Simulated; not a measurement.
# The cost of calculations on AlBH2ClF

AlBH2ClF has 6 atoms, and is taken here as neutral and with spin multiplicity 1. A run at the CCSD(T)/def2-TZVPP level (174 basis functions) took 36 s, on 2 threads of an Arm Neoverse V2. Every run below took under a minute.

Neighbour distances include: B–Cl 1.80 Å, Al–B 2.18 Å, B–F 1.33 Å, Al–H 1.61 Å. Single points, run with an electronic-structure code. Settings: def2-TZVPP (174 functions). Each run used 2 threads of an Arm Neoverse V2.

| Method | Energy (hartree) | Correlation energy (hartree) | HOMO–LUMO gap (eV) | Wall time | Notes |
| --- | --- | --- | --- | --- | --- |
| PBE-D4 | −828.18584 | – | – | 1.8 s |  |
| r²SCAN-D4 | −828.52362 | – | – | 4.0 s |  |
| B3LYP-D4 | −828.69089 | – | – | 2.8 s |  |
| PBE0-D4 | −828.24488 | – | 4.03 | 2.5 s |  |
| ωB97M-V | −828.55916 | – | – | 8.5 s |  |
| CCSD(T) | −827.49142 | −0.68712 | – | 36 s | 12 frozen orbitals |

With matching settings and hardware, r²SCAN-D4 took about 2.2 times as long as PBE-D4, ωB97M-V about 4.7 times and CCSD(T) about 20 times.

The CCSD(T) run was launched with `dft run in.yaml --threads 2 --pin off --events-out ev --progress --plain --max-ram 4352MiB`.

Times are wall-clock times, each measured once on a host shared with other jobs, which makes it rough. The program was a development build of December 2026, and later builds may differ in speed. Unless noted, its times include a search for a lower state from other starts. The results hold for the settings shown, and need not be converged.
